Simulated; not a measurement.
# Timings for SnClF: PBE, HSE06 and more

The system is a crystal of composition SnClF. A run at the HSE06 level (6 atoms, 4×4×2 k mesh) finished in 18 s, on 4 threads of an AMD EPYC 9R45 (Zen 5).

Cell: 6 atoms, space group P4/nmm, edges of 3.988, 3.988 and 7.269 Å, angles of 90°, 19.27 Å³ per atom. Single points with forces, stress and bands on a path, computed with an electronic-structure code. Settings: no spin polarisation. Each one ran with 4 threads of an AMD EPYC 9R45 (Zen 5).

| Method | Basis | k mesh | Gap (eV) | Pressure (GPa) | Largest force (eV/Å) | Wall time | Notes |
| --- | --- | --- | --- | --- | --- | --- | --- |
| PBE | PAW, 420 eV | 6×6×4 | 2.44 | 3.2 | 0.237 | 1.2 s | also fields on a grid |
| r²SCAN | PAW, 500 eV | 6×6×4 | 2.72 | 1.1 | 0.016 | 1.7 s |  |
| HF | PAW, 420 eV | 4×4×2 | 9.25 | 7.5 | 0.059 | 21 s | also fields on a grid |
| HSE06 | PAW, 420 eV | 4×4×2 | 3.32 | 1.8 | 0.082 | 18 s |  |
| PBE0 | PAW, 420 eV | 4×4×2 | 4.02 | 1.7 | 0.069 | 18 s |  |

No ratio to PBE is drawn for r²SCAN, HSE06 or PBE0, since the runs differ in settings.

Starting cell: 6 atoms, space group P4/nmm, edges of 4.055, 4.055 and 7.364 Å, angles of 90°, 20.18 Å³ per atom. Relaxations of cell and atoms, run with an electronic-structure code. Settings: a 6×6×4 k mesh; no spin polarisation.

| Method | Basis | Relaxed volume (Å³/atom) | Gap (eV) | Wall time | Hardware | Notes |
| --- | --- | --- | --- | --- | --- | --- |
| PBE | PAW, 420 eV | 20.43 | 2.55 | 68 s | 1 thread, Arm Neoverse V1 | also fields on a grid |
| r²SCAN | PAW, 500 eV | 19.72 | 2.73 | 2.1 min | 1 thread, virtual AMD Turin (Zen 5) |  |

No cost ratio is given, since the runs differ in hardware and settings.

The HSE06 run was launched with `dft run input.yaml --threads 4 --pin off --max-ram 5529MiB --backend cpu --events-out ev --progress --plain --runs-dir out`.

Times are wall-clock times, each measured once on a shared host, where other jobs can slow it. The times of the program are those of a development build of December 2026. Gaps are read on the k mesh, which can miss the band edges. The results hold for the settings shown, and need not be converged.
